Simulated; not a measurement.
# Timings for CH4BO: HF and r²SCAN

CH4BO has 7 atoms, and is taken here as neutral and with spin multiplicity 2. A run at the r²SCAN-D4/def2-SVP level (62 basis functions) took 4.5 s, on 1 thread of an AMD EPYC (Zen 3). Every run below took under ten seconds.

Neighbour distances include: C–O 1.34 Å, B–O 1.43 Å, B–C 1.69 Å, C–H 1.08 Å. Single points, computed with an electronic-structure code. Settings: unrestricted. Hardware for each run: 1 thread of an AMD EPYC (Zen 3).
- r²SCAN-D4 (def2-SVP, 62 functions; no search from other starts): 4.5 s; energy −140.32005 hartree
- HF (STO-3G, 19 functions): 0.61 s; energy −137.87667 hartree

No ratio is drawn from the two times, since the runs differ in settings.

The r²SCAN-D4/def2-SVP run was launched with `dft run input.yaml --threads 1 --pin off --max-ram 2610MiB --events-out events.jsonl --progress --plain --runs-dir runs`.

Each time is the wall time of a single run on a shared host, where other jobs can slow it. The times of the program are those of a development build of December 2026. Unless noted, its times include a search for a lower state from other starts. Results belong to these settings; their convergence is not shown here.
